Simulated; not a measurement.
# The cost of calculations on In7Sb7

In7Sb7 has 14 atoms, and is taken here with a charge of +1 and with spin multiplicity 2. A run at the PBE0-D4/def2-TZVP level (700 basis functions) took 9.0 s, on one NVIDIA H100 GPU and 2 threads of an AMD EPYC 7R13 (Zen 3), building on an earlier run. Every run below took under a minute.

Neighbour distances: Sb–Sb 2.82 to 2.87 Å, In–Sb 2.76 to 3.43 Å, In–In 3.18 to 3.49 Å. Single points, computed with an electronic-structure code. Settings: def2-TZVP (700 functions); unrestricted; no search from other starts; density fitting; core potential; started from an earlier run. Hardware for each run: one NVIDIA H100 GPU and 2 threads of an AMD EPYC 7R13 (Zen 3).
- PBE-D4: 11 s; energy −3013.26229 hartree
- PBE0-D4: 9.0 s; energy −3013.29129 hartree

No ratio is drawn from the two times, because of a start from an earlier run.

The PBE0-D4 run was launched with `dft run in.yaml --threads 2 --pin off --events-out ev --progress --plain --max-ram 31744MiB --backend cuda --devices 0, --max-vram 18GiB`.

Each time is the wall time of a single run on a shared host, where other jobs can slow it. Other jobs may have used the GPU too. The program was a development build of December 2026, and later builds may differ in speed. The results hold for the settings shown, and need not be converged.
